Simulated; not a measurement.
# C4H8AlF at 3 levels of theory: results, times and hardware

C4H8AlF (SMILES CCC=[CH][AlH][F]) has 14 atoms, and is taken here as neutral and with spin multiplicity 1. A run at the CCSD(T)/def2-SVP level (128 basis functions) took 26 s, on 2 threads of an Arm Neoverse V1.

Neighbour distances include: Al–F 1.67 Å, Al–C 1.93 Å, C–C 1.35 to 1.53 Å, Al–H 1.58 Å. Single points, run with an electronic-structure code. Hardware for each run: 2 threads of an Arm Neoverse V1.
- MP2 (def2-TZVPP, 309 functions; 10 frozen orbitals): 11 s; energy −498.65992 hartree, correlation energy −0.99974 hartree
- CCSD(T) (def2-SVP, 128 functions; 10 frozen orbitals): 26 s; energy −498.16033 hartree, correlation energy −0.88376 hartree

No cost ratio is given, since the runs differ in settings.

Another geometry was used too. Neighbour distances include: Al–F 1.65 Å, Al–C 1.97 Å, C–C 1.34 to 1.53 Å, Al–H 1.53 Å. Single point, run with an electronic-structure code. Settings: def2-SVP (128 functions); no search from other starts. r²SCAN-D4 took 3.3 s on 2 threads of an Arm Neoverse V1. Result: energy −499.12293 hartree.

The CCSD(T)/def2-SVP run was launched with `dft run input.yaml --threads 2 --pin off --max-ram 4350MiB --events-out events.jsonl --progress --plain --runs-dir runs`.

Times are wall-clock times, each measured once on a host shared with other jobs, which makes it rough. The program was a development build of December 2026, and later builds may differ in speed. Unless noted, its times include a search for a lower state from other starts. Results belong to these settings; their convergence is not shown here.
